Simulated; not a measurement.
Be4Te4 at 3 levels of theory: results, times and hardware

Be4Te4 has 8 atoms, and is taken here with a charge of +1 and with spin multiplicity 2. A run at the PBE-QIDH/def2-TZVP level (276 basis functions) needed 65 s, on 4 threads of an Arm Neoverse V2, building on an earlier run. Every run below took under five minutes.

Neighbour distances: Be–Te 2.41 Å. Single points, computed with an electronic-structure code. Settings: def2-TZVP (276 functions); unrestricted; no search from other starts; core potential. Each one ran with 4 threads of an Arm Neoverse V2.

Method    Energy (hartree)  Wall time  Notes
PBE-D4    −1131.01019       24 s       started from an earlier run
PBE0-D4   −1131.09855       71 s
PBE-QIDH  −1130.43850       65 s       16 frozen orbitals; started from an earlier run

No ratio to PBE-D4 is drawn for PBE0-D4 or PBE-QIDH, because of different settings or a start from an earlier run.

The PBE-QIDH run was launched with:
    dft run in.yaml --threads 4 --pin off --events-out ev --progress --plain --max-ram 8704MiB

Times are wall-clock times, each measured once on a host shared with other jobs, which makes it rough. The program was a development build of December 2026, and later builds may differ in speed. Results belong to these settings; their convergence is not shown here.
